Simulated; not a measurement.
# C3H9NbO3S at 9 levels of theory: results, times and hardware

C3H9NbO3S has 17 atoms, and is taken here as neutral and with spin multiplicity 1. A run at the CCSD(T)/def2-SVP level (178 basis functions) took 5.5 s, on one NVIDIA H100 GPU and 2 threads of an AMD EPYC 7R13 (Zen 3), building on an earlier run. Every run below took under ten seconds.

Neighbour distances: Nb–S 2.18 Å, Nb–O 1.89 Å, C–O 1.40 Å, C–H 1.11 Å. Single points, run with an electronic-structure code. Settings: no search from other starts; core potential; started from an earlier run. Each run used one NVIDIA H100 GPU and 2 threads of an AMD EPYC 7R13 (Zen 3).

| Method | Basis | Energy (hartree) | Correlation energy (hartree) | HOMO–LUMO gap (eV) | Dipole (D) | Wall time | Notes |
| --- | --- | --- | --- | --- | --- | --- | --- |
| BLYP-D4 | def2-TZVP (317 functions) | −800.85579 | – | 4.01 | – | 4.6 s |  |
| PBE-D4 | def2-TZVP (317 functions) | −800.40896 | – | 4.04 | – | 4.2 s |  |
| r²SCAN-D4 | def2-TZVP (317 functions) | −800.76539 | – | 4.38 | – | 5.5 s |  |
| HF | def2-TZVP (317 functions) | −797.65281 | – | 11.92 | – | 5.5 s |  |
| HSE06-D4 | def2-TZVP (317 functions) | −800.37390 | – | 5.16 | – | 4.9 s |  |
| PBE0-D4 | def2-TZVP (317 functions) | −800.39966 | – | 5.93 | 1.81 | 7.0 s | also forces |
| MP2 | def2-TZVP (317 functions) | −799.46079 | −1.80796 | – | – | 3.3 s | 11 frozen orbitals |
| RPA@PBE | def2-TZVP (317 functions) | −800.30817 | −2.78003 | – | – | 5.5 s | 11 frozen orbitals |
| CCSD(T) | def2-SVP (178 functions) | −798.65364 | −1.54919 | – | – | 5.5 s | 11 frozen orbitals |

No ratio to PBE-D4/def2-TZVP is drawn for the higher levels, because of different settings or a start from an earlier run.

The CCSD(T)/def2-SVP run was launched with `dft run in.yaml --threads 2 --pin off --events-out ev --progress --plain --max-ram 32768MiB --backend cuda --devices 0, --max-vram 18GiB`.

Each time is the wall time of a single run on a shared host, where other jobs can slow it. Other jobs may have used the GPU too. The times of the program are those of a development build of December 2026. The results hold for the settings shown, and need not be converged.
